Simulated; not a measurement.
# Ag2H2: results and run times by method

Ag2H2 has 4 atoms, and is taken here as neutral and with spin multiplicity 5, which need not be its ground state. A run at the CCSD(T)/def2-TZVPP level (140 basis functions) needed 2.1 min, on 4 threads of an Arm Neoverse V2, building on an earlier run.

Neighbour distances: Ag–Ag 3.23 Å. No bond of normal length joins Ag2, H and H, which come within 4.20 Å. Single points, run with an electronic-structure code. Settings: unrestricted; no search from other starts; core potential; started from an earlier run. Each one ran with 4 threads of an Arm Neoverse V2.

| Method | Basis | Energy (hartree) | Correlation energy (hartree) | Wall time | Notes |
| --- | --- | --- | --- | --- | --- |
| LDA | def2-TZVP (92 functions) | −294.37469 | – | 0.40 s |  |
| PBE-D4 | def2-TZVP (92 functions) | −294.97306 | – | 1.1 s |  |
| r²SCAN-D4 | def2-TZVP (92 functions) | −295.03996 | – | 1.9 s |  |
| HF | def2-TZVP (92 functions) | −293.22701 | – | 0.40 s |  |
| BHLYP-D4 | def2-TZVP (92 functions) | −294.75803 | – | 1.1 s |  |
| CAM-B3LYP-D4 | def2-TZVP (92 functions) | −294.87601 | – | 1.0 s |  |
| LC-ωPBE | def2-TZVP (92 functions) | −294.98524 | – | 1.4 s |  |
| MP2 | def2-TZVP (92 functions) | −294.14795 | −0.92094 | 0.50 s | no frozen orbitals |
| RPA@PBE | def2-TZVP (92 functions) | −294.42242 | −1.23310 | 1.6 s | no frozen orbitals |
| CCSD(T) | def2-TZVPP (140 functions) | −294.51664 | −1.28955 | 2.1 min | no frozen orbitals |

No ratio to PBE-D4/def2-TZVP is drawn for the higher levels, because of different settings or a start from an earlier run.

The CCSD(T)/def2-TZVPP run was launched with `dft run in.yaml --threads 4 --pin off --events-out ev --progress --plain --max-ram 3916MiB`.

Each time is the wall time of a single run on a shared host, where other jobs can slow it. The times of the program are those of a development build of December 2026. The results hold for the settings shown, and need not be converged.
